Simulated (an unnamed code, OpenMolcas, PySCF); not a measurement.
# BeH2: results and run times by method

BeH2 has 3 atoms, and is taken here with a charge of +1 and with spin multiplicity 2. A run at the full CI/cc-pVTZ-DK level (58 basis functions) took 1.3 s in the unnamed code, on 1 thread of an Intel Xeon Platinum 8581C (Emerald Rapids).

Neighbour distances: Be–H 1.41 Å. The geometry need not be a minimum. Single points, computed with the unnamed code.

| Method | Basis | Energy (hartree) | Correlation energy (hartree) | Wall time | Hardware | Notes |
| --- | --- | --- | --- | --- | --- | --- |
| PBE | cc-pVQZ (115 functions) | −15.44962 | – | 0.60 s | 1 thread, Intel Xeon Platinum 8581C (Emerald Rapids) | unrestricted |
| B97M-V | cc-pVQZ (115 functions) | −15.50950 | – | 2.3 s | 1 thread, Intel Xeon Platinum 8581C (Emerald Rapids) | unrestricted |
| r²SCAN | cc-pVQZ (115 functions) | −15.47852 | – | 1.1 s | 1 thread, Intel Xeon Platinum 8581C (Emerald Rapids) | unrestricted |
| HF | cc-pVQZ (115 functions) | −15.37117 | – | 0.24 s | 1 thread, Intel Xeon Platinum 8581C (Emerald Rapids) | unrestricted |
| B3LYP | cc-pVQZ (115 functions) | −15.49924 | – | 0.67 s | 1 thread, Intel Xeon Platinum 8581C (Emerald Rapids) | unrestricted |
| PBE0 | cc-pVQZ (115 functions) | −15.45651 | – | 0.69 s | 1 thread, Intel Xeon Platinum 8581C (Emerald Rapids) | unrestricted |
| ωB97M-V | cc-pVQZ (115 functions) | −15.46686 | – | 1.8 s | 1 thread, Intel Xeon Platinum 8581C (Emerald Rapids) | unrestricted |
| B2PLYP | cc-pVQZ (115 functions) | −15.46538 | – | 1.2 s | 1 thread, Intel Xeon Platinum 8581C (Emerald Rapids) | 1 frozen orbital; unrestricted |
| MP2 | pcseg-2 (43 functions) | −15.40603 | −0.04253 | 0.24 s | 1 thread, Arm Neoverse V1 | 1 frozen orbital; restricted open-shell; scalar-relativistic; also forces |
| RPA@PBE | cc-pVQZ (115 functions) | −15.48550 | −0.12107 | 1.2 s | 1 thread, Intel Xeon Platinum 8581C (Emerald Rapids) | 1 frozen orbital; unrestricted |
| CCSD(T) | cc-pVQZ (115 functions) | −15.42348 | −0.05230 | 3.7 s | 1 thread, Intel Xeon Platinum 8581C (Emerald Rapids) | 1 frozen orbital; unrestricted |
| CCSDT | def2-TZVP (31 functions) | −15.41165 | −0.04413 | 3.3 s | 1 thread, Arm Neoverse V1 | 1 frozen orbital; unrestricted; no search from other starts; also forces |
| CCSDT(Q) | def2-SVP (19 functions) | −15.38805 | −0.04482 | 1.4 s | 1 thread, AMD EPYC 7B13 (Zen 3) | no frozen orbitals; restricted open-shell |
| CCSDTQ | 6-31G (13 functions) | −15.38353 | −0.02896 | 32 s | 1 thread, Arm Neoverse V1 | 1 frozen orbital; unrestricted; no search from other starts; also forces |
| full CI | cc-pVTZ-DK (58 functions) | −15.42289 | – | 1.3 s | 1 thread, Intel Xeon Platinum 8581C (Emerald Rapids) | 1 frozen orbital; restricted open-shell |

No ratio to PBE/cc-pVQZ is drawn for the higher levels, because of different hardware or settings or searches for a lower state.

Another geometry was used too. Neighbour distances: Be–H 1.28 Å. Single points, computed with PySCF 2.14.0. Settings: def2-SVP (19 functions); unrestricted. Each one ran with 1 thread of an Arm Neoverse V1.

| Method | Energy (hartree) | Correlation energy (hartree) |
| --- | --- | --- |
| PBE | −15.40721 | – |
| r²SCAN | −15.43474 | – |
| B3LYP | −15.45915 | – |
| B2PLYP | −15.41991 | – |
| MP2 | −15.35350 | −0.02659 |
| CISD | −15.36760 | −0.04068 |
| CCSD(T) | −15.36780 | −0.04088 |
| CCSDT | −15.36788 | −0.04096 |

No ratio to PBE is drawn for the higher levels, because of a very short run.

The geometry is the same as just above. Single points, computed with OpenMolcas 26.06. Settings: 6-31G* (18 functions). Each one ran with 1 thread of an Arm Neoverse V2.

| Method | Energy (hartree) | Notes |
| --- | --- | --- |
| PBE | −15.42276 | unrestricted |
| r²SCAN | −15.44942 | unrestricted |
| HF | −15.34207 | unrestricted |
| PBE0 | −15.42752 | unrestricted |
| CCSD(T) | −15.38125 | restricted open-shell |

Neighbour distances: Be–H 1.41 Å. The geometry need not be a minimum. Single points, computed with the unnamed code. Each run used 1 thread of an AMD EPYC 7B13 (Zen 3).

| Method | Basis | Energy (hartree) | Wall time | Notes |
| --- | --- | --- | --- | --- |
| PBE | cc-pVQZ (115 functions) | −15.44914 | 0.91 s | unrestricted |
| SC-NEVPT2(3,7) | aug-cc-pVDZ (41 functions) | −15.40850 | 1.7 s | frozen core; restricted open-shell |

No cost ratio is given, since the runs differ in settings.

The full CI/cc-pVTZ-DK run was launched with `dft run in.yaml --threads 1 --pin off --events-out ev --progress --plain --max-ram 2393MiB`.

Each time is the wall time of a single run on a host shared with other jobs, which makes it rough. The unnamed code was a development build of December 2026, and later builds may differ in speed. Unless noted, its times include a search for a lower state from other starts. The results hold for the settings shown, and need not be converged.
